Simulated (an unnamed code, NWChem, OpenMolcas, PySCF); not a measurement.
# The cost of calculations on C2H3Br

C2H3Br (SMILES C=CBr) has 6 atoms, and is taken here as neutral and with spin multiplicity 3, which need not be its ground state. A run at the CCSD(T)/aug-cc-pVDZ level (109 basis functions) finished in 2.5 min in the unnamed code, on 1 thread of an Arm Neoverse V2.

Neighbour distances: C–Br 1.88 Å, C–C 1.32 Å, C–H 1.08 Å. Single points, run with the unnamed code. Settings: aug-cc-pVDZ (109 functions); unrestricted. Each run used 1 thread of an Arm Neoverse V2.

| Method | Energy (hartree) | Correlation energy (hartree) | Wall time | Notes |
| --- | --- | --- | --- | --- |
| BLYP | −2651.95530 | – | 19 s |  |
| PBE | −2651.47710 | – | 16 s |  |
| r²SCAN | −2651.91229 | – | 29 s |  |
| HF | −2649.72449 | – | 6.0 s |  |
| B3LYP | −2652.00086 | – | 17 s |  |
| PBE0 | −2651.57818 | – | 15 s |  |
| ωB97X | −2651.97157 | – | 61 s |  |
| MP2 | −2650.10009 | −0.37559 | 6.3 s | 11 frozen orbitals |
| CCSD(T) | −2650.15437 | −0.42988 | 2.5 min | 11 frozen orbitals |

No ratio to PBE is drawn for the higher levels, because of different settings or searches for a lower state. MP2 gives 87 % of the correlation energy of CCSD(T).

The geometry is the same as above. Single points, computed with PySCF 2.14.0. Settings: aug-cc-pVDZ (109 functions); unrestricted.

| Method | Energy (hartree) | Dipole (D) | Notes |
| --- | --- | --- | --- |
| PBE | −2651.47710 | 0.49 |  |
| r²SCAN | −2651.91229 | 0.84 |  |
| PBE0 | −2651.57818 | 0.82 |  |
| B2PLYP | −2651.45314 | – | 11 frozen orbitals |

The geometry is the same as above. Single points, run with OpenMolcas 26.06. Settings: aug-cc-pVDZ (109 functions); unrestricted. Each one ran with 1 thread of an Arm Neoverse V2.

| Method | Energy (hartree) | Dipole (D) |
| --- | --- | --- |
| PBE | −2651.47710 | 0.49 |
| r²SCAN | −2651.91236 | 0.84 |
| HF | −2649.72449 | 1.58 |
| PBE0 | −2651.57817 | 0.82 |

The geometry is the same as above. Single points, computed with NWChem 7.3.0. Settings: aug-cc-pVDZ (109 functions); unrestricted.

| Method | Energy (hartree) | Correlation energy (hartree) | Dipole (D) | Notes |
| --- | --- | --- | --- | --- |
| r²SCAN | −2651.91229 | – | 0.85 |  |
| HF | −2649.72449 | – | 1.58 |  |
| B3LYP | −2652.00086 | – | 0.66 |  |
| MP2 | −2650.10009 | −0.37559 | – | 11 frozen orbitals |

No ratio to r²SCAN is drawn for B3LYP or MP2, since the runs differ in hardware or settings.

The CCSD(T) run was launched with `dft run input.yaml --threads 1 --pin off --max-ram 3480MiB --events-out events.jsonl --progress --plain --runs-dir runs`.

Each time is the wall time of a single run on a shared host, where other jobs can slow it. The times of the unnamed code are those of a development build of December 2026. Unless noted, its times include a search for a lower state from other starts. The results hold for the settings shown, and need not be converged.
